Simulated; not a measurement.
# Timings for BeAsH3: HF, CCSD(T) and more

BeAsH3 has 5 atoms, and is taken here as neutral and with spin multiplicity 3, which need not be its ground state. A run at the CCSD(T)/def2-TZVPP level (109 basis functions) needed 29 s, on one NVIDIA H100 GPU and 2 threads of an AMD EPYC 7R13 (Zen 3). Every run below took under a minute.

Neighbour distances: Be–As 2.15 Å, As–H 1.53 Å, Be–H 1.34 Å. Single points, computed with an electronic-structure code.
- HF (def2-QZVPP, 215 functions; unrestricted): 41 s on 1 thread of an Arm Neoverse V1; energy −2250.46566 hartree
- CCSD(T) (def2-TZVPP, 109 functions; 15 frozen orbitals; restricted open-shell): 29 s on one NVIDIA H100 GPU and 2 threads of an AMD EPYC 7R13 (Zen 3); energy −2250.63156 hartree, correlation energy −0.22275 hartree

No ratio is drawn from the two times, since the runs differ in hardware and settings.

Neighbour distances at the start: Be–As 2.31 Å, As–H 1.51 to 1.55 Å, Be–H 1.32 Å. Geometry optimisation, run with an electronic-structure code. Settings: def2-TZVP (85 functions); unrestricted. PBE0 took 43 s on 1 thread of an Arm Neoverse V2. Result: energy −2252.00274 hartree, dipole 1.68 D.

The CCSD(T)/def2-TZVPP run was launched with `dft run in.yaml --threads 2 --pin off --events-out ev --progress --plain --max-ram 24576MiB --backend cuda --devices 0, --max-vram 18GiB`.

Times are wall-clock times, each measured once on a shared host, where other jobs can slow it. Other jobs may have used the GPU too. The times of the program are those of a development build of December 2026. Unless noted, its times include a search for a lower state from other starts. Results belong to these settings; their convergence is not shown here.
